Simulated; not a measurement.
# Al2H3Cl at 2 levels of theory: results, times and hardware

Al2H3Cl (SMILES [AlH2][AlH][Cl]) has 6 atoms, and is taken here as neutral and with spin multiplicity 3, which need not be its ground state. A run at the ωB97M-V/6-31G level (45 basis functions) finished in 6.5 s, on 2 threads of an Arm Neoverse V2. Every run below took under a minute.

Neighbour distances: Al–Cl 2.11 Å, Al–Al 2.60 Å, Al–H 1.59 Å. Single point, computed with an electronic-structure code. Settings: 6-31G (45 functions); unrestricted. ωB97M-V took 6.5 s on 2 threads of an Arm Neoverse V2. Result: energy −946.62834 hartree.

Another geometry was used too. Neighbour distances: Al–Cl 1.94 Å, Al–Al 2.39 Å, Al–H 1.46 to 1.47 Å. The geometry need not be a minimum. Single point with forces, run with an electronic-structure code. Settings: def2-SVP (69 functions); unrestricted. ωB97X-V took 39 s on 2 threads of an Arm Neoverse V2. Result: energy −946.31983 hartree, dipole 0.71 D.

The ωB97M-V/6-31G run was launched with `dft run in.yaml --threads 2 --pin off --events-out ev --progress --plain --max-ram 4352MiB`.

Times are wall-clock times, each measured once on a shared host, where other jobs can slow it. The program was a development build of December 2026, and later builds may differ in speed. Unless noted, its times include a search for a lower state from other starts. Results belong to these settings; their convergence is not shown here.
